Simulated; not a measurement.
# C4H7N3: results and run times by method

C4H7N3 (SMILES Cc1cn(N)cn1) has 14 atoms, and is taken here as neutral and with spin multiplicity 1. A run at the CCSD(T)/def2-SVP level (133 basis functions) finished in 39 s, on 2 threads of an Arm Neoverse V2.

Neighbour distances include: N–N 1.38 Å, C–N 1.31 to 1.38 Å, C–C 1.38 to 1.49 Å, N–H 1.02 Å. Single points, run with an electronic-structure code. Hardware for each run: 2 threads of an Arm Neoverse V2.
- MP2 (def2-TZVPP, 315 functions; 7 frozen orbitals): 12 s; energy −320.23352 hartree, correlation energy −1.26186 hartree
- CCSD(T) (def2-SVP, 133 functions; 7 frozen orbitals): 39 s; energy −319.72705 hartree, correlation energy −1.11363 hartree

No cost ratio is given, since the runs differ in settings.

Another geometry was used too. Neighbour distances include: N–N 1.39 Å, C–N 1.30 to 1.37 Å, C–C 1.37 to 1.49 Å, N–H 1.02 Å. Single point, run with an electronic-structure code. Settings: def2-SVP (133 functions); no search from other starts. r²SCAN-D4 took 2.7 s on 2 threads of an Arm Neoverse V2. Result: energy −320.43951 hartree, HOMO–LUMO gap 5.55 eV.

The CCSD(T)/def2-SVP run was launched with `dft run input.yaml --threads 2 --pin off --max-ram 5220MiB --events-out events.jsonl --progress --plain --runs-dir runs`.

Each time is the wall time of a single run on a shared host, where other jobs can slow it. The program was a development build of December 2026, and later builds may differ in speed. Unless noted, its times include a search for a lower state from other starts. Results belong to these settings; their convergence is not shown here.
